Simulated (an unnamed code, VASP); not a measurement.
# How long does r²SCAN take for MoRu2?

The system is a crystal of composition MoRu2. A run at the r²SCAN level (3 atoms, 16×16×16 k mesh) finished in 53 s in the unnamed code, on 1 thread of an Intel Xeon Platinum 8488C (Sapphire Rapids).

Starting cell: 3 atoms, space group Immm, edges of 4.672 Å, angles of 146.2°, 132.5° and 59.6°, 13.83 Å³ per atom. Relaxation of cell and atoms, computed with VASP 6.6.1. Settings: plane waves to 600 eV with PAW (Mo_sv, Ru_pv); an 8×8×8 k mesh; no spin polarisation; PBE. Result: relaxed volume 14.51 Å³/atom, no gap.

Another cell: 3 atoms, space group Immm, edges of 4.761 Å, angles of 146.6°, 132.3° and 59.4°, 14.51 Å³ per atom. Single point with forces and stress, computed with the unnamed code. Settings: plane waves to 500 eV with PAW; a 16×16×16 k mesh; no spin polarisation. r²SCAN took 53 s on 1 thread of an Intel Xeon Platinum 8488C (Sapphire Rapids). Result: no gap, pressure −5.1 GPa, largest force 0.045 eV/Å.

The r²SCAN run was launched with `dft run input.yaml --threads 1 --pin off --max-ram 2560MiB --backend cpu --events-out ev --progress --plain --runs-dir out`.

Times are wall-clock times, each measured once on a host shared with other jobs, which makes it rough. The unnamed code was a development build of December 2026, and later builds may differ in speed. Results belong to these settings; their convergence is not shown here.
